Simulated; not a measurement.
# How long does r²SCAN take for LiMg2Pd?

The system is a crystal of composition LiMg2Pd. A relaxation of cell and atoms at the r²SCAN level (4 atoms, 12×12×12 k mesh) took 1.7 min, on 1 thread of an Arm Neoverse N1. Every run below took under five minutes.

Starting cell: 4 atoms, space group Fm-3m, edges of 4.549 Å, angles of 60°, 16.64 Å³ per atom. Relaxations of cell and atoms, computed with an electronic-structure code. Settings: a 12×12×12 k mesh; no spin polarisation.
- PBE (plane waves to 420 eV with PAW): 29 s on 1 thread of an Arm Neoverse V1; relaxed volume 17.11 Å³/atom, no gap
- r²SCAN (plane waves to 500 eV with PAW): 1.7 min on 1 thread of an Arm Neoverse N1; relaxed volume 16.75 Å³/atom, no gap

No ratio is drawn from the two times, since the runs differ in hardware and settings.

The r²SCAN run was launched with `dft run input.yaml --threads 1 --pin off --max-ram 2560MiB --backend cpu --events-out ev --progress --plain --runs-dir out`.

Each time is the wall time of a single run on a shared host, where other jobs can slow it. The times of the program are those of a development build of December 2026. The results hold for the settings shown, and need not be converged.
